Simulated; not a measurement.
What PBE and CCSD(T) cost for C3GaN3O3

C3GaN3O3 has 10 atoms, and is taken here with a charge of +1 and with spin multiplicity 2. A run at the CCSD(T)/def2-TZVPP level (327 basis functions) took 3.6 min, on one NVIDIA H100 GPU and 2 threads of an AMD EPYC 7R13 (Zen 3). Every run below took under five minutes.

Neighbour distances: Ga–N 1.81 Å, C–O 1.16 Å, C–N 1.20 Å. Single points, computed with an electronic-structure code. Settings: unrestricted. Each one ran with one NVIDIA H100 GPU and 2 threads of an AMD EPYC 7R13 (Zen 3).

Method     Basis                       Energy (hartree)  Correlation energy (hartree)  Wall time  Notes
PBE-D4     def2-TZVPP (327 functions)  −2428.23976       –                             70 s
r²SCAN-D4  def2-TZVPP (327 functions)  −2428.79409       –                             70 s
B3LYP-D4   def2-TZVPP (327 functions)  −2429.09649       –                             46 s
PBE0-D4    def2-TZVPP (327 functions)  −2428.23033       –                             60 s
ωB97M-V    def2-TZVPP (327 functions)  −2428.78763       –                             55 s
B2PLYP     def2-TZVPP (327 functions)  −2428.31832       –                             53 s       18 frozen orbitals
MP2        def2-QZVPP (602 functions)  −2427.01196       −2.18335                      94 s       18 frozen orbitals
CCSD(T)    def2-TZVPP (327 functions)  −2426.68248       −1.91556                      3.6 min    18 frozen orbitals

No ratio to PBE-D4/def2-TZVPP is drawn for the higher levels, because of different settings or searches for a lower state. ⟨S²⟩ of the unrestricted determinant reaches 0.92, against 0.75 for a pure spin state.

The CCSD(T)/def2-TZVPP run was launched with:
    dft run in.yaml --threads 2 --pin off --events-out ev --progress --plain --max-ram 32768MiB --backend cuda --devices 0, --max-vram 18GiB

Times are wall-clock times, each measured once on a host shared with other jobs, which makes it rough. Other jobs may have used the GPU too. The times of the program are those of a development build of December 2026. Unless noted, its times include a search for a lower state from other starts. The results hold for the settings shown, and need not be converged.
